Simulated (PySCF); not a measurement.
# Timings for C8H3F6: ωB97X and PBE0

C8H3F6 (SMILES FC(F)(F)C1=CC=C=C[C-]1C(F)(F)F) has 17 atoms, and is taken here with a charge of −1 and with spin multiplicity 1. An NMR calculation at the PBE0/pcSseg-1 level (253 basis functions) needed 53 s in PySCF, on 1 thread of an Arm Neoverse V2. Every run below took under a minute.

Neighbour distances: C–F 1.35 Å, C–C 1.40 to 1.50 Å, C–H 1.09 to 1.10 Å. NMR calculation, computed with PySCF 2.14.0 (with in-house routines). Settings: pcSseg-1 (253 functions); density fitting. PBE0 took 53 s on 1 thread of an Arm Neoverse V2. Result: mean C shielding 33.4 ppm, mean H shielding 22.86 ppm, HOMO–LUMO gap 3.68 eV.

The geometry is the same as above. Single point, run with PySCF 2.14.0 (with in-house routines). Settings: ma-def2-SVP (267 functions); density fitting. ωB97X-D3(BJ) took 32 s on 1 thread of an Arm Neoverse V2. Result: energy −905.25292 hartree, HOMO–LUMO gap 7.81 eV.

Times are wall-clock times, each measured once on a host shared with other jobs, which makes it rough. Results belong to these settings; their convergence is not shown here.
